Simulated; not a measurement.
# How long does CCSD(T) take for C8H6O?

C8H6O (SMILES C#CC1=CCC=C1C=O) has 15 atoms, and is taken here as neutral and with spin multiplicity 1. A run at the CCSD(T)/def2-SVP level (156 basis functions) needed 2.2 min, on 2 threads of an Arm Neoverse V1. Every run below took under five minutes.

Neighbour distances: C–O 1.21 Å, C–C 1.21 to 1.49 Å, C–H 1.07 to 1.12 Å. Single points, run with an electronic-structure code. Each one ran with 2 threads of an Arm Neoverse V1.

| Method | Basis | Energy (hartree) | Correlation energy (hartree) | Wall time | Notes |
| --- | --- | --- | --- | --- | --- |
| MP2 | def2-TZVPP (363 functions) | −382.80187 | −1.46757 | 37 s | 9 frozen orbitals |
| CCSD(T) | def2-SVP (156 functions) | −382.21594 | −1.30875 | 2.2 min | 9 frozen orbitals |

No ratio is drawn from the two times, since the runs differ in settings.

Another geometry was used too. Neighbour distances: C–O 1.20 Å, C–C 1.20 to 1.49 Å, C–H 1.05 to 1.11 Å. Single point, run with an electronic-structure code. Settings: def2-SVP (156 functions); no search from other starts. r²SCAN-D4 took 5.4 s on 2 threads of an Arm Neoverse V1. Result: energy −383.06813 hartree, HOMO–LUMO gap 3.18 eV.

The CCSD(T)/def2-SVP run was launched with `dft run input.yaml --threads 2 --pin off --max-ram 5220MiB --events-out events.jsonl --progress --plain --runs-dir runs`.

Times are wall-clock times, each measured once on a host shared with other jobs, which makes it rough. The times of the program are those of a development build of December 2026. Unless noted, its times include a search for a lower state from other starts. The results hold for the settings shown, and need not be converged.
